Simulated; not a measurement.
# Timings for Si8H6: PBE, CCSD(T) and more

Si8H6 has 14 atoms, and is taken here as neutral and with spin multiplicity 1. A run at the CCSD(T)/def2-SVP level (174 basis functions) needed 43 s, on 4 threads of an Arm Neoverse V1, building on an earlier run. Every run below took under a minute.

Neighbour distances: Si–Si 2.25 to 2.66 Å, Si–H 1.51 Å. Single points, computed with an electronic-structure code. Settings: no search from other starts. Each one ran with 4 threads of an Arm Neoverse V1.

| Method | Basis | Energy (hartree) | Correlation energy (hartree) | HOMO–LUMO gap (eV) | Dipole (D) | Wall time | Notes |
| --- | --- | --- | --- | --- | --- | --- | --- |
| BLYP-D4 | def2-TZVP (332 functions) | −2319.57135 | – | 1.38 | – | 8.0 s | started from an earlier run |
| PBE-D4 | def2-TZVP (332 functions) | −2318.41445 | – | 1.39 | – | 8.5 s | started from an earlier run |
| r²SCAN-D4 | def2-TZVP (332 functions) | −2319.34962 | – | 1.54 | 1.07 | 20 s | started from an earlier run; also forces |
| HF | STO-3G (78 functions) | −2288.12204 | – | 8.91 | – | 0.60 s |  |
| CAM-B3LYP-D4 | def2-TZVP (332 functions) | −2319.55463 | – | 4.89 | – | 21 s | started from an earlier run |
| PBE0-D4 | def2-TZVP (332 functions) | −2318.61226 | – | 2.84 | – | 23 s | started from an earlier run |
| ωB97X-V | def2-TZVP (332 functions) | −2319.14462 | – | 6.66 | – | 39 s | started from an earlier run |
| MP2 | def2-TZVP (332 functions) | −2315.77880 | −0.90812 | – | – | 19 s | 40 frozen orbitals; started from an earlier run |
| RPA@PBE | def2-TZVP (332 functions) | −2316.38397 | −1.63766 | – | – | 21 s | 40 frozen orbitals; started from an earlier run |
| CCSD(T) | def2-SVP (174 functions) | −2314.95647 | −0.88917 | – | – | 43 s | 40 frozen orbitals; started from an earlier run |

No ratio to PBE-D4/def2-TZVP is drawn for the higher levels, because of different settings or a start from an earlier run.

The CCSD(T)/def2-SVP run was launched with `dft run in.yaml --threads 4 --pin off --events-out ev --progress --plain --max-ram 8704MiB`.

Times are wall-clock times, each measured once on a host shared with other jobs, which makes it rough. The program was a development build of December 2026, and later builds may differ in speed. Results belong to these settings; their convergence is not shown here.
